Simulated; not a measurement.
# How long does CCSD(T) take for BH4O2F3?

BH4O2F3 has 10 atoms, and is taken here as neutral and with spin multiplicity 1. A run at the CCSD(T)/def2-TZVPP level (242 basis functions) took 2.0 min, on 8 threads of an Arm Neoverse V2.

Neighbour distances: B–F 1.32 Å, B–O 1.36 Å, F–H 0.96 Å, O–H 0.96 to 0.97 Å. No bond of normal length joins BHOF2, HF and H2O, which come within 1.58 Å. The geometry need not be a minimum. Single points, run with an electronic-structure code. Each run used 8 threads of an Arm Neoverse V2.

| Method | Basis | Energy (hartree) | Correlation energy (hartree) | HOMO–LUMO gap (eV) | Wall time | Notes |
| --- | --- | --- | --- | --- | --- | --- |
| LDA | def2-TZVPP (242 functions) | −474.38766 | – | – | 0.55 s |  |
| PBE-D4 | def2-TZVPP (242 functions) | −477.17495 | – | – | 0.85 s |  |
| B97M-V | def2-TZVPP (242 functions) | −477.51009 | – | – | 3.0 s |  |
| r²SCAN-D4 | def2-TZVPP (242 functions) | −477.44726 | – | – | 1.5 s |  |
| HF | STO-3G (34 functions) | −468.60248 | – | – | 0.10 s |  |
| B3LYP-D4 | def2-TZVPP (242 functions) | −477.67564 | – | – | 1.1 s |  |
| PBE0-D4 | def2-TZVPP (242 functions) | −477.17919 | – | 10.38 | 1.1 s |  |
| ωB97M-V | def2-TZVPP (242 functions) | −477.52749 | – | – | 2.8 s |  |
| B2PLYP | def2-TZVPP (242 functions) | −477.38419 | – | – | 2.1 s | 6 frozen orbitals |
| MP2 | def2-QZVPP (462 functions) | −476.99186 | −1.49178 | – | 10 s | 6 frozen orbitals |
| RPA@PBE | def2-TZVPP (242 functions) | −477.46745 | −2.05866 | – | 2.2 s | 6 frozen orbitals |
| CCSD(T) | def2-TZVPP (242 functions) | −476.90004 | −1.42150 | – | 2.0 min | 6 frozen orbitals |

On like hardware and at like settings, B2PLYP/def2-TZVPP took about 0.71 times as long as B97M-V/def2-TZVPP, RPA@PBE/def2-TZVPP about 0.76 times and CCSD(T)/def2-TZVPP about 40 times. A ratio under one can come from fewer iterations or a quieter host. No ratio to B97M-V/def2-TZVPP is drawn for MP2/def2-QZVPP, since the runs differ in settings.

The CCSD(T)/def2-TZVPP run was launched with `dft run in.yaml --threads 8 --pin off --events-out ev --progress --plain --max-ram 19148MiB`.

Times are wall-clock times, each measured once on a shared host, where other jobs can slow it. The program was a development build of December 2026, and later builds may differ in speed. Unless noted, its times include a search for a lower state from other starts. Results belong to these settings; their convergence is not shown here.
